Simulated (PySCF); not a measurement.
# C5H16F4S3Si4 at 2 levels of theory: results, times and hardware

C5H16F4S3Si4 (SMILES C[SiH](F)S[Si](C)(F)S[Si](C)(F)S[Si](C)(C)F) has 32 atoms, and is taken here as neutral and with spin multiplicity 1. An NMR calculation at the PBE0/6-31G* level (284 basis functions) needed 2.0 min in PySCF, on 1 thread of an Arm Neoverse V2. Every run below took under five minutes.

Neighbour distances include: Si–S 2.13 to 2.17 Å, Si–F 1.61 to 1.63 Å, Si–C 1.88 to 1.89 Å, Si–H 1.45 Å. NMR calculations, run with PySCF 2.14.0 (with in-house routines). Settings: 6-31G* (284 functions); density fitting. Each one ran with 1 thread of an Arm Neoverse V2.

| Method | Mean C shielding (ppm) | Mean H shielding (ppm) | HOMO–LUMO gap (eV) | Wall time |
| --- | --- | --- | --- | --- |
| BLYP | 181.1 | 31.50 | 5.10 | 2.6 min |
| PBE0 | 189.5 | 31.44 | 7.15 | 2.0 min |

At the same numerical settings on the same kind of machine, PBE0 took about 0.78 times as long as BLYP. A ratio under one can come from fewer iterations or a quieter host.

Times are wall-clock times, each measured once on a shared host, where other jobs can slow it. The results hold for the settings shown, and need not be converged.
